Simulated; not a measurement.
# Timings for CAlBrO: HF and r²SCAN

CAlBrO has 4 atoms, and is taken here with a charge of −1 and with spin multiplicity 2. A run at the r²SCAN-D4/def2-SVPD level (108 basis functions) took 4.2 s, on 2 threads of an Arm Neoverse V2. Every run below took under ten seconds.

Neighbour distances: Al–Br 2.91 Å, C–Br 2.03 Å, Al–O 1.59 Å, Al–C 1.94 Å. Single points, computed with an electronic-structure code. Settings: unrestricted. Each run used 2 threads of an Arm Neoverse V2.
- r²SCAN-D4 (def2-SVPD, 108 functions; no search from other starts): 4.2 s; energy −2929.31700 hartree
- HF (STO-3G, 37 functions): 0.60 s; energy −2894.61824 hartree

No cost ratio is given, since the runs differ in settings.

The r²SCAN-D4/def2-SVPD run was launched with `dft run input.yaml --threads 2 --pin off --max-ram 4350MiB --events-out events.jsonl --progress --plain --runs-dir runs`.

Times are wall-clock times, each measured once on a host shared with other jobs, which makes it rough. The program was a development build of December 2026, and later builds may differ in speed. Unless noted, its times include a search for a lower state from other starts. Results belong to these settings; their convergence is not shown here.
